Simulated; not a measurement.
What PBE and PBE0 cost for HfZrO4

HfZrO4 has 6 atoms, and is taken here as neutral and with spin multiplicity 3, which need not be its ground state. A run at the PBE0-D4/def2-TZVP level (204 basis functions) needed 17 s, on 4 threads of an Arm Neoverse V1, building on an earlier run. Every run below took under five minutes.

Neighbour distances: Hf–Zr 2.97 Å, Hf–O 1.94 to 2.04 Å, Zr–O 1.75 to 2.00 Å. Single points, run with an electronic-structure code. Settings: def2-TZVP (204 functions); unrestricted; no search from other starts; core potential; started from an earlier run. Each run used 4 threads of an Arm Neoverse V1.

Method     Energy (hartree)  Wall time
PBE-D4     −396.04383        11 s
B97M-V     −396.21912        62 s
r²SCAN-D4  −396.21272        27 s
PBE0-D4    −395.95151        17 s
ωB97M-V    −396.05256        64 s

No ratio to PBE-D4 is drawn for the higher levels, because of a start from an earlier run.

The PBE0-D4 run was launched with:
    dft run in.yaml --threads 4 --pin off --events-out ev --progress --plain --max-ram 8704MiB

Each time is the wall time of a single run on a host shared with other jobs, which makes it rough. The program was a development build of December 2026, and later builds may differ in speed. Results belong to these settings; their convergence is not shown here.
